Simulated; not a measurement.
# Timings for Hf31NbO64: PBE, HSE06 and more

The system is a supercell of composition Hf31NbO64 with a charge of +1 per cell. A run at the HSE06 level (96 atoms, 1×1×1 k mesh) finished in 22 s, on one NVIDIA H100 GPU and 4 threads of an AMD EPYC 7R13 (Zen 3), building on an earlier run.

Cell: 96 atoms, edges of 10.589, 11.438 and 10.203 Å, angles of 90°, 90° and 62.4°, 11.41 Å³ per atom. Single points with forces, computed with an electronic-structure code. Settings: a 1×1×1 k mesh; no spin polarisation. Each one ran with one NVIDIA H100 GPU and 4 threads of an AMD EPYC 7R13 (Zen 3).
- PBE (plane waves to 420 eV with PAW (an earlier set); started from an earlier run): 4.0 s; gap 3.15 eV, largest force 0.010 eV/Å
- r²SCAN (plane waves to 500 eV with PAW (an earlier set)): 7.1 s; gap 3.54 eV, largest force 0.073 eV/Å
- HSE06 (plane waves to 420 eV with PAW (an earlier set); started from an earlier run; also populations and analysis of states): 22 s; gap 4.65 eV, largest force 0.448 eV/Å

No ratio to PBE is drawn for r²SCAN or HSE06, since the runs differ in settings. The gap is 1.50 eV wider with HSE06 than with PBE.

Each time is the wall time of a single run on a host shared with other jobs, which makes it rough. Other jobs may have used the GPU too. The times of the program are those of a development build of December 2026. Gaps lie between the cell's highest filled and lowest empty level on the k mesh. Results belong to these settings; their convergence is not shown here.
